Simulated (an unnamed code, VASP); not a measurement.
# PtPbI6: PBEsol and r²SCAN

The system is a crystal of composition PtPbI6. A relaxation of cell and atoms at the r²SCAN+rVV10 level (8 atoms, 4×4×4 k mesh) finished in 94 s in the unnamed code, on 4 threads of an Arm Neoverse V1.

Starting cell: 8 atoms, space group Fm-3m, edges of 8.162 Å, angles of 120°, 120° and 89.9°, 48.04 Å³ per atom. Relaxation of cell and atoms, computed with the unnamed code. Further output: fields on a grid. Settings: plane waves to 500 eV with PAW; a 4×4×4 k mesh; no spin polarisation. r²SCAN+rVV10 took 94 s on 4 threads of an Arm Neoverse V1. Result: relaxed volume 48.76 Å³/atom, gap 0.18 eV.

Starting cell: 8 atoms, space group I4/mmm, edges of 8.015 Å, angles of 121.8°, 121.8° and 87°, 44.24 Å³ per atom. Relaxation of cell and atoms, computed with VASP 6.6.1. Settings: plane waves to 500 eV with PAW (I, Pb_d, Pt); a 4×4×4 k mesh; no spin polarisation; PBEsol. Result: relaxed volume 47.95 Å³/atom, gap 0.10 eV.

The r²SCAN+rVV10 run was launched with `dft run input.yaml --threads 4 --pin off --max-ram 4608MiB --backend cpu --events-out ev --progress --plain --runs-dir out`.

Times are wall-clock times, each measured once on a host shared with other jobs, which makes it rough. The unnamed code was a development build of December 2026, and later builds may differ in speed. Gaps are read on the k mesh, which can miss the band edges. Results belong to these settings; their convergence is not shown here.
